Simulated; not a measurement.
# How long does r²SCAN take for LaAgO2?

The system is a crystal of composition LaAgO2. A relaxation of cell and atoms at the r²SCAN+rVV10 level (8 atoms, 8×8×8 k mesh) needed 91 s, on 4 threads of an Arm Neoverse V1. Every run below took under five minutes.

Starting cell: 8 atoms, space group I4_1/amd, edges of 6.858 Å, angles of 140.3°, 140.3° and 57.4°, 16.30 Å³ per atom. Relaxation of cell and atoms, run with an electronic-structure code. Settings: plane waves to 500 eV with PAW; an 8×8×8 k mesh; no spin polarisation. r²SCAN+rVV10 took 91 s on 4 threads of an Arm Neoverse V1. Result: relaxed volume 16.51 Å³/atom, gap 0.63 eV.

Starting cell: 8 atoms, space group I4_1/amd, edges of 6.812 Å, angles of 135.2°, 135.2° and 65.3°, 19.36 Å³ per atom. Relaxation of cell and atoms, computed with an electronic-structure code. Settings: plane waves to 420 eV with PAW; a 6×6×6 k mesh; no spin polarisation. PBEsol took 39 s on 4 threads of an Arm Neoverse V2. Result: relaxed volume 16.30 Å³/atom, gap 0.29 eV.

The r²SCAN+rVV10 run was launched with `dft run input.yaml --threads 4 --pin off --max-ram 4608MiB --backend cpu --events-out ev --progress --plain --runs-dir out`.

Each time is the wall time of a single run on a host shared with other jobs, which makes it rough. The program was a development build of December 2026, and later builds may differ in speed. Gaps are read on the k mesh, which can miss the band edges. Results belong to these settings; their convergence is not shown here.
